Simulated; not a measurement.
# C6H16F2N2Sn: results and run times by method

C6H16F2N2Sn (SMILES CC[N](C)[Sn]([F])([F])[N](C)CC) has 27 atoms, and is taken here as neutral and with spin multiplicity 1. A run at the CCSD(T)/def2-TZVPP level (584 basis functions) finished in 89 s, on one NVIDIA H100 GPU and 11 threads of an AMD EPYC 7R13 (Zen 3).

Neighbour distances include: Sn–F 1.91 to 1.92 Å, Sn–N 1.99 to 2.00 Å, C–N 1.45 Å, C–C 1.51 Å. Single points, run with an electronic-structure code. Settings: core potential. Hardware for each run: one NVIDIA H100 GPU and 11 threads of an AMD EPYC 7R13 (Zen 3).

| Method | Basis | Energy (hartree) | Correlation energy (hartree) | HOMO–LUMO gap (eV) | Dipole (D) | Wall time | Notes |
| --- | --- | --- | --- | --- | --- | --- | --- |
| BLYP-D4 | def2-TZVPP (584 functions) | −761.85127 | – | 3.27 | – | 3.4 s |  |
| revPBE-D4 | def2-TZVPP (584 functions) | −761.98230 | – | 3.39 | – | 3.2 s |  |
| B97M-V | def2-TZVPP (584 functions) | −761.97318 | – | 3.90 | – | 3.8 s |  |
| r²SCAN-D4 | def2-TZVPP (584 functions) | −761.84932 | – | 3.82 | 4.17 | 3.4 s | also forces |
| BHLYP-D4 | def2-TZVPP (584 functions) | −761.71417 | – | 8.02 | – | 3.2 s |  |
| HSE06-D4 | def2-TZVPP (584 functions) | −761.43302 | – | 4.91 | – | 3.4 s |  |
| PBE0-D4 | def2-TZVPP (584 functions) | −761.46491 | – | 5.68 | – | 3.3 s |  |
| PBE-QIDH | def2-TZVPP (584 functions) | −761.18501 | – | – | – | 4.7 s | 14 frozen orbitals |
| MP2 | def2-QZVPP (1132 functions) | −760.62144 | −2.66937 | – | – | 7.5 s | 14 frozen orbitals |
| RPA@PBE | def2-TZVPP (584 functions) | −761.42120 | −3.64002 | – | – | 5.5 s | 14 frozen orbitals |
| CCSD(T) | def2-TZVPP (584 functions) | −760.38366 | −2.46143 | – | – | 89 s | 14 frozen orbitals |

No ratio to BLYP-D4/def2-TZVPP is drawn for the higher levels, because of different settings or a GPU on a shared host.

The CCSD(T)/def2-TZVPP run was launched with `dft run in.yaml --threads 11 --pin off --events-out ev --progress --plain --max-ram 174080MiB --backend cuda --devices 0, --max-vram 75GiB`.

Each time is the wall time of a single run on a host shared with other jobs, which makes it rough. The times of the program are those of a development build of December 2026. Unless noted, its times include a search for a lower state from other starts. Results belong to these settings; their convergence is not shown here.
